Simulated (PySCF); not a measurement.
# C4H9Cl3SSi: results and run times by method

C4H9Cl3SSi (SMILES CCCCS[Si](Cl)(Cl)Cl) has 18 atoms, and is taken here as neutral and with spin multiplicity 1. An NMR calculation at the PBE0/pcSseg-1 level (233 basis functions) finished in 46 s in PySCF, on 1 thread of an Arm Neoverse V1. Every run below took under a minute.

Neighbour distances include: Si–Cl 2.04 to 2.05 Å, Si–S 2.10 Å, C–S 1.84 Å, C–C 1.52 Å. NMR calculation, computed with PySCF 2.14.0 (with in-house routines). Settings: pcSseg-1 (233 functions); density fitting; continuum solvent, chloroform. PBE0 took 46 s on 1 thread of an Arm Neoverse V1. Result: mean C shielding 160.3 ppm, mean H shielding 29.58 ppm, HOMO–LUMO gap 7.10 eV.

Another geometry was used too. Neighbour distances include: Si–Cl 2.01 to 2.03 Å, Si–S 2.15 Å, C–S 1.84 Å, C–C 1.52 to 1.53 Å. NMR calculation, run with PySCF 2.14.0 (with in-house routines). Settings: 6-31G* (164 functions); density fitting. KT3 took 30 s on 1 thread of an Intel Xeon 6975P-C (Granite Rapids). Result: mean C shielding 166.2 ppm, mean H shielding 30.78 ppm, HOMO–LUMO gap 4.83 eV.

Times are wall-clock times, each measured once on a shared host, where other jobs can slow it. Results belong to these settings; their convergence is not shown here.
